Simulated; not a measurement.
# Timings for C6H6O2Si: r²SCAN, CCSD(T) and more

C6H6O2Si (SMILES C#Cc1occc1O[SiH3]) has 15 atoms, and is taken here as neutral and with spin multiplicity 1. A run at the CCSD(T)/def2-SVP level (160 basis functions) finished in 63 s, on 4 threads of an Arm Neoverse V1. Every run below took under five minutes.

Neighbour distances include: Si–O 1.69 Å, C–O 1.34 to 1.38 Å, C–C 1.22 to 1.43 Å, Si–H 1.48 to 1.49 Å. Single points, computed with an electronic-structure code. Each one ran with 4 threads of an Arm Neoverse V1.

| Method | Basis | Energy (hartree) | Correlation energy (hartree) | Wall time | Notes |
| --- | --- | --- | --- | --- | --- |
| MP2 | def2-TZVPP (374 functions) | −670.95532 | −1.50996 | 14 s | 13 frozen orbitals |
| CCSD(T) | def2-SVP (160 functions) | −670.22580 | −1.32384 | 63 s | 13 frozen orbitals |

No cost ratio is given, since the runs differ in settings.

Another geometry was used too. Neighbour distances include: Si–O 1.63 Å, C–O 1.34 to 1.36 Å, C–C 1.20 to 1.42 Å, Si–H 1.45 to 1.47 Å. Single point, run with an electronic-structure code. Settings: def2-SVP (160 functions); no search from other starts. r²SCAN-D4 took 2.9 s on 4 threads of an Arm Neoverse V1. Result: energy −671.49588 hartree.

The CCSD(T)/def2-SVP run was launched with `dft run input.yaml --threads 4 --pin off --max-ram 7830MiB --events-out events.jsonl --progress --plain --runs-dir runs`.

Each time is the wall time of a single run on a host shared with other jobs, which makes it rough. The program was a development build of December 2026, and later builds may differ in speed. Unless noted, its times include a search for a lower state from other starts. Results belong to these settings; their convergence is not shown here.
